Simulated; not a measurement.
# Timings for SiH2O3: PBE, PBE0 and more

SiH2O3 has 6 atoms, and is taken here with a charge of −1 and with spin multiplicity 2. A run at the PBE0-D4/def2-TZVPD level (181 basis functions) finished in 3.1 s, on 4 threads of an Arm Neoverse V1, building on an earlier run. Every run below took under ten seconds.

Neighbour distances: Si–O 1.53 to 1.64 Å, O–H 0.97 Å. Single points, run with an electronic-structure code. Settings: def2-TZVPD (181 functions); unrestricted; no search from other starts; started from an earlier run. Hardware for each run: 4 threads of an Arm Neoverse V1.
- PBE-D4: 2.3 s; energy −516.23427 hartree
- r²SCAN-D4: 5.5 s; energy −516.47344 hartree
- PBE0-D4: 3.1 s; energy −516.24341 hartree

No ratio to PBE-D4 is drawn for r²SCAN-D4 or PBE0-D4, because of a start from an earlier run. The highest filled level lies above zero in at least one run, where the extra charge is then held only by the finite basis.

The PBE0-D4 run was launched with `dft run in.yaml --threads 4 --pin off --events-out ev --progress --plain --max-ram 3916MiB`.

Each time is the wall time of a single run on a host shared with other jobs, which makes it rough. The program was a development build of December 2026, and later builds may differ in speed. Results belong to these settings; their convergence is not shown here.
